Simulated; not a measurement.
# What HF and r²SCAN cost for CH3BClMg

CH3BClMg has 7 atoms, and is taken here with a charge of −1 and with spin multiplicity 1. A run at the r²SCAN-D4/def2-SVPD level (112 basis functions) needed 2.3 s, on 2 threads of an Arm Neoverse V1. Every run below took under ten seconds.

Neighbour distances include: Mg–Cl 2.51 Å, B–C 1.36 Å, Mg–H 1.85 Å, C–H 1.08 to 1.27 Å. Single points, run with an electronic-structure code. Hardware for each run: 2 threads of an Arm Neoverse V1.

| Method | Basis | Energy (hartree) | Wall time | Notes |
| --- | --- | --- | --- | --- |
| r²SCAN-D4 | def2-SVPD (112 functions) | −724.68730 | 2.3 s | no search from other starts |
| HF | STO-3G (31 functions) | −714.93142 | 0.12 s |  |

No ratio is drawn from the two times, since the runs differ in settings.

The r²SCAN-D4/def2-SVPD run was launched with `dft run input.yaml --threads 2 --pin off --max-ram 4350MiB --events-out events.jsonl --progress --plain --runs-dir runs`.

Times are wall-clock times, each measured once on a shared host, where other jobs can slow it. The times of the program are those of a development build of December 2026. Unless noted, its times include a search for a lower state from other starts. The results hold for the settings shown, and need not be converged.
